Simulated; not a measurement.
# CH3AgSi: results and run times by method

CH3AgSi has 6 atoms, and is taken here as neutral and with spin multiplicity 1. A run at the r²SCAN-D4/def2-SVP level (78 basis functions) needed 1.9 s, on 2 threads of an Intel Xeon at 2.7 GHz.

Neighbour distances include: Ag–Si 2.45 Å, Ag–C 2.42 Å, Si–C 1.79 Å, Ag–H 1.57 Å. Single points, run with an electronic-structure code. Hardware for each run: 2 threads of an Intel Xeon at 2.7 GHz.
- r²SCAN-D4 (def2-SVP, 78 functions; no search from other starts; core potential): 1.9 s; energy −476.14651 hartree
- HF (STO-3G, 44 functions): 0.69 s; energy −5471.19922 hartree

No ratio is drawn from the two times, since the runs differ in settings.

The r²SCAN-D4/def2-SVP run was launched with `dft run input.yaml --threads 2 --pin off --max-ram 4350MiB --events-out events.jsonl --progress --plain --runs-dir runs`.

Each time is the wall time of a single run on a host shared with other jobs, which makes it rough. The program was a development build of December 2026, and later builds may differ in speed. Unless noted, its times include a search for a lower state from other starts. Results belong to these settings; their convergence is not shown here.
